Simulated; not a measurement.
CHBClGa: results and run times by method

CHBClGa has 5 atoms, and is taken here as neutral and with spin multiplicity 1. A run at the CCSD(T)/def2-TZVPP level (166 basis functions) took 51 s, on 2 threads of an Arm Neoverse V1.

Neighbour distances: Ga–B 2.16 Å, C–Cl 1.62 Å, B–C 1.34 Å, Cl–H 1.34 Å. Single points, computed with an electronic-structure code. Settings: def2-TZVPP (166 functions). Hardware for each run: 2 threads of an Arm Neoverse V1.

Method     Energy (hartree)  Correlation energy (hartree)  HOMO–LUMO gap (eV)  Wall time  Notes
PBE-D4     −2447.87474       –                             –                   2.6 s
r²SCAN-D4  −2448.34454       –                             –                   5.0 s
B3LYP-D4   −2448.50817       –                             –                   5.0 s
PBE0-D4    −2447.94284       –                             3.49                3.6 s
ωB97M-V    −2448.27377       –                             –                   12 s
CCSD(T)    −2446.38765       −0.71073                      –                   51 s       16 frozen orbitals

With matching settings and hardware, r²SCAN-D4 took about 1.9 times as long as PBE-D4, ωB97M-V about 4.5 times and CCSD(T) about 20 times.

The CCSD(T) run was launched with:
    dft run in.yaml --threads 2 --pin off --events-out ev --progress --plain --max-ram 4352MiB

Times are wall-clock times, each measured once on a shared host, where other jobs can slow it. The program was a development build of December 2026, and later builds may differ in speed. Unless noted, its times include a search for a lower state from other starts. The results hold for the settings shown, and need not be converged.
